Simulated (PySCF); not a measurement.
# What OLYP and HSE06 cost for C5H9NO

C5H9NO (SMILES CN=CC1COC1) has 16 atoms, and is taken here as neutral and with spin multiplicity 1. An NMR calculation at the HSE06/pcSseg-1 level (164 basis functions) finished in 35 s in PySCF, on 1 thread of an Arm Neoverse V2. Every run below took under a minute.

Neighbour distances: C–O 1.43 Å, C–N 1.25 to 1.43 Å, C–C 1.48 to 1.54 Å, C–H 1.09 to 1.10 Å. NMR calculations, run with PySCF 2.14.0 (with in-house routines). Settings: density fitting. Each one ran with 1 thread of an Arm Neoverse V2.
- OLYP (MINI, 44 functions; also field gradients and a triplet excitation): 6.5 s; mean C shielding 151.4 ppm, mean H shielding 26.30 ppm, HOMO–LUMO gap 3.49 eV
- HSE06 (pcSseg-1, 164 functions): 35 s; mean C shielding 103.3 ppm, mean H shielding 27.01 ppm, HOMO–LUMO gap 6.27 eV
- PBE0 (3-21G, 81 functions): 6.6 s; mean C shielding 136.5 ppm, mean H shielding 28.27 ppm, HOMO–LUMO gap 6.97 eV

No ratio to OLYP/MINI is drawn for HSE06/pcSseg-1 or PBE0/3-21G, since the runs differ in settings.

Times are wall-clock times, each measured once on a shared host, where other jobs can slow it. The results hold for the settings shown, and need not be converged.
